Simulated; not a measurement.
# LiAlSi2H3 at 2 levels of theory: results, times and hardware

LiAlSi2H3 (SMILES [H].[LiH].[Si][Al][SiH]) has 7 atoms, and is taken here as neutral and with spin multiplicity 2. A run at the r²SCAN-D4/def2-SVP level (78 basis functions) needed 13 s, on 1 thread of an Arm Neoverse V1. Every run below took under a minute.

Neighbour distances: Al–Si 2.34 to 2.35 Å, Si–H 1.54 Å, Li–H 1.46 Å. No bond of normal length joins AlSi2H, LiH and H, which come within 2.14 Å. Single points, computed with an electronic-structure code. Settings: unrestricted. Each one ran with 1 thread of an Arm Neoverse V1.

| Method | Basis | Energy (hartree) | Wall time | Notes |
| --- | --- | --- | --- | --- |
| r²SCAN-D4 | def2-SVP (78 functions) | −830.18458 | 13 s | no search from other starts |
| HF | STO-3G (35 functions) | −819.03949 | 2.4 s |  |

No ratio is drawn from the two times, since the runs differ in settings.

The r²SCAN-D4/def2-SVP run was launched with `dft run input.yaml --threads 1 --pin off --max-ram 2610MiB --events-out events.jsonl --progress --plain --runs-dir runs`.

Each time is the wall time of a single run on a host shared with other jobs, which makes it rough. The times of the program are those of a development build of December 2026. Unless noted, its times include a search for a lower state from other starts. Results belong to these settings; their convergence is not shown here.
